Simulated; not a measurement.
# The cost of calculations on Y15InO24

The system is a supercell of composition Y15InO24 with a charge of −1 per cell. A run at the HSE06 level (40 atoms, 1×1×1 shifted k mesh) took 2.6 min, on 8 threads of an Arm Neoverse V2, building on an earlier run.

Cell: 40 atoms, edges of 9.229 Å, angles of 109.5°, 15.13 Å³ per atom. Single points with forces, run with an electronic-structure code. Settings: a 1×1×1 shifted k mesh; spin-polarised; total moment held. Each one ran with 8 threads of an Arm Neoverse V2.

| Method | Basis | Gap (eV) | Largest force (eV/Å) | Net moment (μB) | Wall time | Notes |
| --- | --- | --- | --- | --- | --- | --- |
| LDA | PAW (an earlier set), 420 eV | 0.25 | 0.152 | 1.00 | 11 s |  |
| PBE | PAW (an earlier set), 550 eV | 0.37 | 0.023 | 1.00 | 13 s |  |
| r²SCAN | PAW (an earlier set), 500 eV | 0.66 | 0.103 | 1.00 | 22 s |  |
| HSE06 | PAW (an earlier set), 420 eV | 1.29 | 0.098 | 1.00 | 2.6 min | started from an earlier run; also populations, field gradients and analysis of states |

No ratio to PBE is drawn for r²SCAN or HSE06, since the runs differ in settings. The gap is 1.04 eV wider with HSE06 than with LDA.

The HSE06 run was launched with `dft run input.yaml --threads 8 --pin off --max-ram 18841MiB --backend cpu --events-out ev --progress --plain --runs-dir out`.

Times are wall-clock times, each measured once on a host shared with other jobs, which makes it rough. The program was a development build of December 2026, and later builds may differ in speed. With spin, its times can include a search for a lower state. Gaps lie between the cell's highest filled and lowest empty level on the k mesh. The 1×1×1 mesh is coarse, and a denser one would cost more. Results belong to these settings; their convergence is not shown here.
